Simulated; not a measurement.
The cost of calculations on Si3N3H13

Si3N3H13 has 19 atoms, and is taken here as neutral and with spin multiplicity 1. A run at the CCSD(T)/def2-TZVPP level (401 basis functions) took 24 s, on one NVIDIA H100 GPU and 4 threads of an AMD EPYC 7R13 (Zen 3). Every run below took under a minute.

Neighbour distances: Si–N 1.72 to 2.01 Å, Si–H 1.48 to 1.52 Å, N–H 1.01 to 1.19 Å. The geometry comes from a search for a transition state. Single points, run with an electronic-structure code.

Method     Basis                       Energy (hartree)  Correlation energy (hartree)  HOMO–LUMO gap (eV)  Wall time  Hardware                                            Notes
BLYP-D4    def2-TZVPP (401 functions)  −1040.64786       –                             –                   8.0 s      1 × NVIDIA H100 + 4 threads, AMD EPYC 7R13 (Zen 3)
PBE-D4     def2-TZVPP (401 functions)  −1040.04494       –                             –                   6.5 s      1 × NVIDIA H100 + 4 threads, AMD EPYC 7R13 (Zen 3)
B97M-V     def2-TZVPP (401 functions)  −1040.45028       –                             –                   9.0 s      1 × NVIDIA H100 + 4 threads, AMD EPYC 7R13 (Zen 3)
r²SCAN-D4  def2-TZVPP (401 functions)  −1040.53279       –                             –                   5.5 s      1 × NVIDIA H100 + 4 threads, AMD EPYC 7R13 (Zen 3)
HF         STO-3G (55 functions)       −1025.56790       –                             –                   0.35 s     4 threads, AMD EPYC 7R13 (Zen 3)
B3LYP-D4   def2-TZVPP (401 functions)  −1040.80489       –                             –                   5.5 s      1 × NVIDIA H100 + 4 threads, AMD EPYC 7R13 (Zen 3)
PBE0-D4    def2-TZVPP (401 functions)  −1040.14800       –                             6.87                6.5 s      1 × NVIDIA H100 + 4 threads, AMD EPYC 7R13 (Zen 3)
ωB97M-V    def2-TZVPP (401 functions)  −1040.54870       –                             –                   9.5 s      1 × NVIDIA H100 + 4 threads, AMD EPYC 7R13 (Zen 3)
B2PLYP     def2-TZVPP (401 functions)  −1040.19705       –                             –                   8.5 s      1 × NVIDIA H100 + 4 threads, AMD EPYC 7R13 (Zen 3)  18 frozen orbitals
MP2        def2-QZVPP (771 functions)  −1039.03747       −1.15369                      –                   11 s       1 × NVIDIA H100 + 4 threads, AMD EPYC 7R13 (Zen 3)  18 frozen orbitals
RPA@PBE    def2-TZVPP (401 functions)  −1039.61617       −1.85877                      –                   7.5 s      1 × NVIDIA H100 + 4 threads, AMD EPYC 7R13 (Zen 3)  18 frozen orbitals
CCSD(T)    def2-TZVPP (401 functions)  −1039.04132       −1.19385                      –                   24 s       1 × NVIDIA H100 + 4 threads, AMD EPYC 7R13 (Zen 3)  18 frozen orbitals

No ratio to PBE-D4/def2-TZVPP is drawn for the higher levels, because of different settings or a GPU on a shared host.

The CCSD(T)/def2-TZVPP run was launched with:
    dft run in.yaml --threads 4 --pin off --events-out ev --progress --plain --max-ram 66560MiB --backend cuda --devices 0, --max-vram 37GiB

Each time is the wall time of a single run on a shared host, where other jobs can slow it. Other jobs may have used the GPU too. The times of the program are those of a development build of December 2026. Unless noted, its times include a search for a lower state from other starts. Results belong to these settings; their convergence is not shown here.
